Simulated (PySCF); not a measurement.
C6H5NO: results and run times by method

C6H5NO (SMILES C#CC(=CC#N)OC) has 13 atoms, and is taken here as neutral and with spin multiplicity 1. An NMR calculation at the PBE0/pcSseg-1 level (161 basis functions) needed 38 s in PySCF, on 1 thread of an Intel Xeon at 2.5 GHz.

Neighbour distances: C–O 1.35 to 1.41 Å, C–N 1.15 Å, C–C 1.20 to 1.42 Å, C–H 1.05 to 1.09 Å. NMR calculation, run with PySCF 2.14.0 (with in-house routines). Settings: pcSseg-1 (161 functions); density fitting. PBE0 took 38 s on 1 thread of an Intel Xeon at 2.5 GHz. Result: mean C shielding 86.5 ppm, mean H shielding 27.95 ppm, HOMO–LUMO gap 5.53 eV.

Another geometry was used too. Neighbour distances: C–O 1.34 to 1.41 Å, C–N 1.16 Å, C–C 1.21 to 1.43 Å, C–H 1.08 to 1.10 Å. TDDFT calculation with polarisability, run with PySCF 2.14.0 (with in-house routines). Settings: def2-SVPD (203 functions); density fitting; continuum solvent, methanol. ωB97X-D (6 singlets) took 58 s on 1 thread of an Arm Neoverse N1. Result: lowest singlet excitation 4.75 eV, HOMO–LUMO gap 8.57 eV.

Each time is the wall time of a single run on a host shared with other jobs, which makes it rough. Results belong to these settings; their convergence is not shown here.
